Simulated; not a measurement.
LuGaAs2: results and run times by method

The system is a crystal of composition LuGaAs2. A relaxation of cell and atoms at the r²SCAN+rVV10 level (8 atoms, 6×6×6 k mesh) took 3.2 min, on 4 threads of an Arm Neoverse V1. Every run below took under ten minutes.

Starting cell: 8 atoms, space group I4_1/amd, edges of 6.738 Å, angles of 131.3°, 131.3° and 71.3°, 21.11 Å³ per atom. Relaxation of cell and atoms, run with an electronic-structure code. Further output: fields on a grid. Settings: plane waves to 500 eV with PAW; a 6×6×6 k mesh; no spin polarisation. r²SCAN+rVV10 took 3.2 min on 4 threads of an Arm Neoverse V1. Result: relaxed volume 21.21 Å³/atom, no gap.

Starting cell: 8 atoms, space group P1, edges of 6.825, 6.724 and 6.695 Å, angles of 131.3°, 130.9° and 71.8°, 21.32 Å³ per atom. Relaxation of cell and atoms, run with an electronic-structure code. Further output: fields on a grid. Settings: plane waves to 420 eV with PAW; a 4×4×4 k mesh; no spin polarisation. PBEsol took 6.2 min on 4 threads of an Arm Neoverse V1. Result: relaxed volume 20.56 Å³/atom, no gap.

The r²SCAN+rVV10 run was launched with:
    dft run input.yaml --threads 4 --pin off --max-ram 4608MiB --backend cpu --events-out ev --progress --plain --runs-dir out

Each time is the wall time of a single run on a shared host, where other jobs can slow it. The times of the program are those of a development build of December 2026. The results hold for the settings shown, and need not be converged.
